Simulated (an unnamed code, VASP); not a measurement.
The cost of calculations on Mg24H49

The system is a supercell of composition Mg24H49 with a charge of −1 per cell. A run at the HSE06 level (73 atoms, 1×1×1 k mesh) finished in 7.0 min in VASP, with 1 MPI rank on an Intel Xeon Platinum 8375C (Ice Lake).

Starting cell: 73 atoms, edges of 9.124, 9.124 and 9.062 Å, angles of 90°, 10.33 Å³ per atom. Relaxations of the atoms, computed with the unnamed code. Further output: field gradients. Settings: a 2×2×2 shifted k mesh; no spin polarisation; symmetry off.

Method  Basis        Gap (eV)  Hardware
PBE     PAW, 420 eV  2.73      8 threads, Arm Neoverse V1
r²SCAN  PAW, 500 eV  3.23      8 threads, Arm Neoverse V2

Cell: 73 atoms, edges of 9.124, 9.124 and 9.062 Å, angles of 90°, 10.33 Å³ per atom. Its atoms' positions may differ from those above. Single points with forces and stress, run with VASP 6.6.1. Settings: plane waves to 520 eV with PAW (H, Mg); a 1×1×1 k mesh; no spin polarisation; symmetry off.

Method  Largest force (eV/Å)  Wall time  Hardware                                             Notes
HSE06   0.017                 7.0 min    1 MPI rank, Intel Xeon Platinum 8375C (Ice Lake)     PRECFOCK = Fast
HSE06   0.017                 2.8 min    1 × NVIDIA H100 + 1 MPI rank, AMD EPYC 7R13 (Zen 3)  PRECFOCK = Fast; also fields on a grid

No ratio is drawn from the two times, since the runs differ in hardware and settings. The times of HSE06 (CPU) and HSE06 (GPU) include a first step with PBE, which took 2.1 min and 37 s. A busy host probably lengthened the run of HSE06 (GPU).

Each step of the HSE06 (CPU) run was launched with:
    mpirun -np 1 vasp_gam > vasp.out

Each time is the wall time of a single run on a host shared with other jobs, which makes it rough. Other jobs may have used the GPU too. The unnamed code was a development build of December 2026. Gaps lie between the cell's highest filled and lowest empty level on the k mesh. Results belong to these settings; their convergence is not shown here.
